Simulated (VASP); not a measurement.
# SrCd3 at 2 levels of theory: results, times and hardware

The system is a crystal of composition SrCd3. A run at the r²SCAN level (4 atoms, 6×6×6 k mesh) needed 2.2 min in VASP, with 1 MPI rank on an Intel Xeon Platinum 8559C (Emerald Rapids). Every run below took under five minutes.

Cell: 4 atoms, space group Fm-3m, edges of 5.259 Å, angles of 60°, 25.71 Å³ per atom. Single points, computed with VASP 6.6.1. Settings: a 6×6×6 k mesh; no spin polarisation.

| Method | Basis | Gap (eV) | Pressure (GPa) | Wall time | Hardware |
| --- | --- | --- | --- | --- | --- |
| PBEsol | PAW (Cd, Sr_sv), 500 eV | none | −1.8 | 54 s | 1 MPI rank, AMD EPYC (Zen 3) |
| r²SCAN | PAW (Cd, Sr_sv), 520 eV | none | −0.1 | 2.2 min | 1 MPI rank, Intel Xeon Platinum 8559C (Emerald Rapids) |

No cost ratio is given, since the runs differ in hardware and settings. The time of r²SCAN includes a first step with PBE, which took 23 s.

Each step of the r²SCAN run was launched with `mpirun -np 1 vasp_std > vasp.out`.

Times are wall-clock times, each measured once on a host shared with other jobs, which makes it rough. Results belong to these settings; their convergence is not shown here.
